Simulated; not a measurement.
# What r²SCAN and PBE0 cost for CH6BFSn

CH6BFSn (SMILES FB[CH2][SnH3]) has 10 atoms, and is taken here as neutral and with spin multiplicity 3, which need not be its ground state. A run at the PBE0/def2-TZVPD level (224 basis functions) needed 9.6 s, on 2 threads of an Intel Xeon 6975P-C (Granite Rapids). Every run below took under ten seconds.

Neighbour distances include: Sn–C 2.23 Å, B–F 1.35 Å, B–C 1.54 Å, Sn–H 1.73 Å. Single point, computed with an electronic-structure code. Settings: def2-TZVPD (224 functions); unrestricted; core potential. PBE0 took 9.6 s on 2 threads of an Intel Xeon 6975P-C (Granite Rapids). Result: energy −380.42762 hartree.

Another geometry was used too. Neighbour distances include: Sn–C 2.18 Å, B–F 1.32 Å, B–C 1.55 Å, Sn–H 1.66 to 1.67 Å. Single point, run with an electronic-structure code. Settings: def2-SVP (98 functions); unrestricted; no search from other starts; core potential. r²SCAN-D4 took 1.4 s on 2 threads of an Intel Xeon 6975P-C (Granite Rapids). Result: energy −380.39234 hartree.

The PBE0/def2-TZVPD run was launched with `dft run input.yaml --threads 2 --pin off --max-ram 4350MiB --events-out events.jsonl --progress --plain --runs-dir runs`.

Each time is the wall time of a single run on a host shared with other jobs, which makes it rough. The program was a development build of December 2026, and later builds may differ in speed. Unless noted, its times include a search for a lower state from other starts. Results belong to these settings; their convergence is not shown here.
